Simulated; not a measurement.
# How long does CCSD(T) take for CH5InSi?

CH5InSi (SMILES [SiH3][CH2][In]) has 8 atoms, and is taken here as neutral and with spin multiplicity 1. A run at the CCSD(T)/def2-TZVP level (148 basis functions) needed 20 s, on 2 threads of an Arm Neoverse V2. Every run below took under a minute.

Neighbour distances: In–C 2.30 Å, Si–C 1.87 Å, Si–H 1.51 Å, C–H 1.11 Å. Single points, run with an electronic-structure code. Settings: core potential. Each one ran with 2 threads of an Arm Neoverse V2.

| Method | Basis | Energy (hartree) | Correlation energy (hartree) | HOMO–LUMO gap (eV) | Dipole (D) | Wall time | Notes |
| --- | --- | --- | --- | --- | --- | --- | --- |
| PBE0 | def2-TZVPD (181 functions) | −520.58396 | – | 4.01 | 1.99 | 4.2 s | also forces |
| CCSD(T) | def2-TZVP (148 functions) | −519.55832 | −0.61435 | – | – | 20 s | 10 frozen orbitals |

No cost ratio is given, since the runs differ in settings.

Another geometry was used too. Neighbour distances: In–C 2.35 Å, Si–C 1.88 Å, Si–H 1.47 to 1.50 Å, C–H 1.10 Å. Single point, computed with an electronic-structure code. Settings: def2-SVP (83 functions); no search from other starts; core potential. r²SCAN-D4 took 1.3 s on 2 threads of an Arm Neoverse V2. Result: energy −520.62014 hartree.

The CCSD(T)/def2-TZVP run was launched with `dft run input.yaml --threads 2 --pin off --max-ram 4350MiB --events-out events.jsonl --progress --plain --runs-dir runs`.

Each time is the wall time of a single run on a shared host, where other jobs can slow it. The program was a development build of December 2026, and later builds may differ in speed. Unless noted, its times include a search for a lower state from other starts. Results belong to these settings; their convergence is not shown here.
